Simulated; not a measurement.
# What HF and r²SCAN cost for C8H6BF3Se

C8H6BF3Se (SMILES FB(F)c1ccc2c(c1)[Se]C(F)C2) has 19 atoms, and is taken here as neutral and with spin multiplicity 1. A run at the r²SCAN-D4/def2-SVP level (230 basis functions) took 3.9 s, on 8 threads of an Intel Xeon Platinum 8259CL (Cascade Lake).

Neighbour distances include: C–Se 1.91 to 1.99 Å, C–F 1.37 Å, B–F 1.32 Å, C–C 1.38 to 1.52 Å. Single points, computed with an electronic-structure code. Hardware for each run: 8 threads of an Intel Xeon Platinum 8259CL (Cascade Lake).
- r²SCAN-D4 (def2-SVP, 230 functions; no search from other starts): 3.9 s; energy −3033.45285 hartree, HOMO–LUMO gap 3.42 eV
- HF (STO-3G, 84 functions): 0.83 s; energy −2994.93629 hartree

No ratio is drawn from the two times, since the runs differ in settings.

The r²SCAN-D4/def2-SVP run was launched with `dft run input.yaml --threads 8 --pin off --max-ram 13920MiB --events-out events.jsonl --progress --plain --runs-dir runs`.

Times are wall-clock times, each measured once on a host shared with other jobs, which makes it rough. The times of the program are those of a development build of December 2026. Unless noted, its times include a search for a lower state from other starts. The results hold for the settings shown, and need not be converged.
